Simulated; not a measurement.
# Ni3Sb: results and run times by method

The system is a crystal of composition Ni3Sb. A run at the r²SCAN level (4 atoms, 12×12×12 k mesh) needed 21 s, on 1 thread of an AMD EPYC 7B13 (Zen 3). Every run below took under a minute.

Cell: 4 atoms, space group Pm-3m, edges of 3.691 Å, angles of 90°, 12.58 Å³ per atom. Single points with forces and stress, computed with an electronic-structure code. Settings: a 12×12×12 k mesh; no spin polarisation. Each run used 1 thread of an AMD EPYC 7B13 (Zen 3).
- PBE (plane waves to 420 eV with PAW; also populations): 7.9 s; no gap, pressure 6.6 GPa
- r²SCAN (plane waves to 500 eV with PAW): 21 s; no gap, pressure 0.1 GPa

No cost ratio is given, since the runs differ in settings.

The r²SCAN run was launched with `dft run input.yaml --threads 1 --pin off --max-ram 2560MiB --backend cpu --events-out ev --progress --plain --runs-dir out`.

Times are wall-clock times, each measured once on a shared host, where other jobs can slow it. The program was a development build of December 2026, and later builds may differ in speed. The results hold for the settings shown, and need not be converged.
